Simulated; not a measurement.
# BN5H6: results and run times by method

BN5H6 (SMILES N=NB(N)NN) has 12 atoms, and is taken here as neutral and with spin multiplicity 1. A run at the CCSD(T)/def2-SVP level (114 basis functions) finished in 12 s, on 2 threads of an Intel Xeon Platinum 8488C (Sapphire Rapids). Every run below took under a minute.

Neighbour distances: N–N 1.24 to 1.39 Å, B–N 1.41 to 1.49 Å, N–H 1.01 to 1.06 Å. Single points, run with an electronic-structure code. Each run used 2 threads of an Intel Xeon Platinum 8488C (Sapphire Rapids).

| Method | Basis | Energy (hartree) | Correlation energy (hartree) | HOMO–LUMO gap (eV) | Dipole (D) | Wall time | Notes |
| --- | --- | --- | --- | --- | --- | --- | --- |
| PBE0 | def2-SVPD (168 functions) | −301.68096 | – | 4.65 | 3.95 | 3.6 s | also forces |
| MP2 | def2-TZVPP (270 functions) | −301.67464 | −1.12725 | – | – | 7.5 s | 6 frozen orbitals |
| CCSD(T) | def2-SVP (114 functions) | −301.17838 | −0.98606 | – | – | 12 s | 6 frozen orbitals |

No ratio to PBE0/def2-SVPD is drawn for MP2/def2-TZVPP or CCSD(T)/def2-SVP, since the runs differ in settings.

Another geometry was used too. Neighbour distances: N–N 1.22 to 1.42 Å, B–N 1.41 to 1.44 Å, N–H 1.00 to 1.05 Å. Single point, run with an electronic-structure code. Settings: def2-SVP (114 functions); no search from other starts. r²SCAN-D4 took 1.3 s on 2 threads of an Intel Xeon Platinum 8488C (Sapphire Rapids). Result: energy −301.81730 hartree.

The CCSD(T)/def2-SVP run was launched with `dft run input.yaml --threads 2 --pin off --max-ram 4350MiB --events-out events.jsonl --progress --plain --runs-dir runs`.

Times are wall-clock times, each measured once on a shared host, where other jobs can slow it. The times of the program are those of a development build of December 2026. Unless noted, its times include a search for a lower state from other starts. The results hold for the settings shown, and need not be converged.
